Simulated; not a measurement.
# How long does r²SCAN take for Ba2LaNbO6?

The system is a crystal of composition Ba2LaNbO6. A run at the r²SCAN level (10 atoms, 6×6×6 k mesh) took 46 s, on 2 threads of an Arm Neoverse V2. Every run below took under a minute.

Cell: 10 atoms, space group C2/m, edges of 6.139, 6.139 and 6.171 Å, angles of 120.8°, 120.8° and 59.5°, 16.19 Å³ per atom. Single points with forces, stress and bands on a path, computed with an electronic-structure code. Settings: a 6×6×6 k mesh; no spin polarisation. Each one ran with 2 threads of an Arm Neoverse V2.

| Method | Basis | Gap (eV) | Pressure (GPa) | Largest force (eV/Å) | Wall time |
| --- | --- | --- | --- | --- | --- |
| PBE | PAW, 420 eV | 3.19 | 2.1 | 0.214 | 23 s |
| r²SCAN | PAW, 500 eV | 3.62 | 0.0 | 0.004 | 46 s |

No ratio is drawn from the two times, since the runs differ in settings.

The r²SCAN run was launched with `dft run input.yaml --threads 2 --pin off --max-ram 3686MiB --backend cpu --events-out ev --progress --plain --runs-dir out`.

Times are wall-clock times, each measured once on a shared host, where other jobs can slow it. The times of the program are those of a development build of December 2026. Gaps are read on the k mesh, which can miss the band edges. The results hold for the settings shown, and need not be converged.
